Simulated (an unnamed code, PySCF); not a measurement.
How long does MP2 take for C6H5NO?

C6H5NO (SMILES O=Cc1ccccn1) has 13 atoms, and is taken here as neutral and with spin multiplicity 1. A run at the MP2/def2-TZVPP level (318 basis functions) finished in 24 s in the unnamed code, on 2 threads of an Arm Neoverse V1.

Neighbour distances: C–O 1.20 Å, C–N 1.33 Å, C–C 1.38 to 1.49 Å, C–H 1.08 to 1.11 Å. NMR calculations, computed with PySCF 2.14.0 (with in-house routines). Settings: pcSseg-2 (358 functions); density fitting. Hardware for each run: 1 thread of an Arm Neoverse V1.

Method   Mean C shielding (ppm)  Mean H shielding (ppm)  HOMO–LUMO gap (eV)  Notes
KT3      38.5                    23.15                   3.11
B97-2    31.2                    22.94                   5.06
PBE0     28.6                    22.75                   5.39                also field gradients
ωB97X-D  27.2                    22.85                   9.08

On like hardware and at like settings, ωB97X-D took about as long as KT3. No ratio to KT3 is drawn for PBE0, since the runs differ in settings.

Another geometry was used too. Neighbour distances: C–O 1.21 Å, C–N 1.33 to 1.34 Å, C–C 1.39 to 1.49 Å, C–H 1.09 to 1.12 Å. Single points, run with the unnamed code. Each one ran with 2 threads of an Arm Neoverse V1.

Method   Basis                       Energy (hartree)  Correlation energy (hartree)  Wall time  Notes
MP2      def2-TZVPP (318 functions)  −360.91163        −1.35548                      24 s       8 frozen orbitals
CCSD(T)  def2-SVP (137 functions)    −360.34373        −1.19276                      59 s       8 frozen orbitals

No cost ratio is given, since the runs differ in settings.

Another geometry was used too. Neighbour distances: C–O 1.20 Å, C–N 1.32 to 1.33 Å, C–C 1.38 to 1.48 Å, C–H 1.08 to 1.10 Å. Single point, computed with the unnamed code. Settings: def2-SVP (137 functions); no search from other starts. r²SCAN-D4 took 3.3 s on 2 threads of an Arm Neoverse V1. Result: energy −361.14086 hartree, HOMO–LUMO gap 3.20 eV.

The MP2/def2-TZVPP run was launched with:
    dft run input.yaml --threads 2 --pin off --max-ram 5220MiB --events-out events.jsonl --progress --plain --runs-dir runs

Times are wall-clock times, each measured once on a host shared with other jobs, which makes it rough. The times of the unnamed code are those of a development build of December 2026. Unless noted, its times include a search for a lower state from other starts. The results hold for the settings shown, and need not be converged.
